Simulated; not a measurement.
# C4H10BFO2: results and run times by method

C4H10BFO2 (SMILES C=CB(O)F.COC) has 18 atoms, and is taken here as neutral and with spin multiplicity 1. A run at the r²SCAN-D4/def2-SVP level (162 basis functions) needed 2.4 s, on 4 threads of an Arm Neoverse V1.

Neighbour distances include: C–O 1.41 Å, B–F 1.35 Å, B–O 1.34 Å, C–C 1.33 Å. No bond of normal length joins C2H4BFO and C2H6O, which come within 2.37 Å. Single points, run with an electronic-structure code. Each run used 4 threads of an Arm Neoverse V1.

| Method | Basis | Energy (hartree) | Wall time | Notes |
| --- | --- | --- | --- | --- |
| r²SCAN-D4 | def2-SVP (162 functions) | −433.10360 | 2.4 s | no search from other starts |
| HF | STO-3G (50 functions) | −425.59980 | 0.24 s |  |

No ratio is drawn from the two times, since the runs differ in settings.

The r²SCAN-D4/def2-SVP run was launched with `dft run input.yaml --threads 4 --pin off --max-ram 7830MiB --events-out events.jsonl --progress --plain --runs-dir runs`.

Times are wall-clock times, each measured once on a shared host, where other jobs can slow it. The times of the program are those of a development build of December 2026. Unless noted, its times include a search for a lower state from other starts. Results belong to these settings; their convergence is not shown here.
